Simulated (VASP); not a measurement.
# PuB: results and run times by method

The system is a crystal of composition PuB. A run at the PBE0-D4 level (2 atoms, 6×6×6 k mesh) took 84 min in VASP, with 1 MPI rank on an Intel Xeon Platinum 8375C (Ice Lake).

Cell: 2 atoms, space group Fm-3m, edges of 3.479 Å, angles of 60°, 14.89 Å³ per atom. Single points with populations, run with VASP 6.6.1. Settings: spin-polarised.

| Method | Basis | k mesh | Gap (eV) | Pressure (GPa) | Net moment (μB) | Wall time | Hardware | Notes |
| --- | --- | --- | --- | --- | --- | --- | --- | --- |
| PBE | PAW (B, Pu), 500 eV | 6×6×6 | none | 13.6 | 4.23 | 32 s | 1 MPI rank, AMD EPYC 7R13 (Zen 3) | also fields on a grid |
| PBEsol+U | PAW (B, Pu), 500 eV | 8×8×8 | none | 20.6 | 5.67 | 64 s | 1 MPI rank, AMD EPYC 7R13 (Zen 3) | U = 4 eV on Pu |
| PBE0-D4 | PAW (B, Pu), 420 eV | 6×6×6 | none | 11.3 | 4.78 | 84 min | 1 MPI rank, Intel Xeon Platinum 8375C (Ice Lake) | also fields on a grid |

No ratio to PBE is drawn for PBE0-D4, since the runs differ in hardware and settings. The time of PBE0-D4 includes a first step with PBE, which took 13 s. A busy host probably lengthened the runs of PBE and PBEsol+U.

Each step of the PBE0-D4 run was launched with `mpirun -np 1 vasp_std > vasp.out`.

Times are wall-clock times, each measured once on a shared host, where other jobs can slow it. Some runs may not have reached the lowest state. Results belong to these settings; their convergence is not shown here.
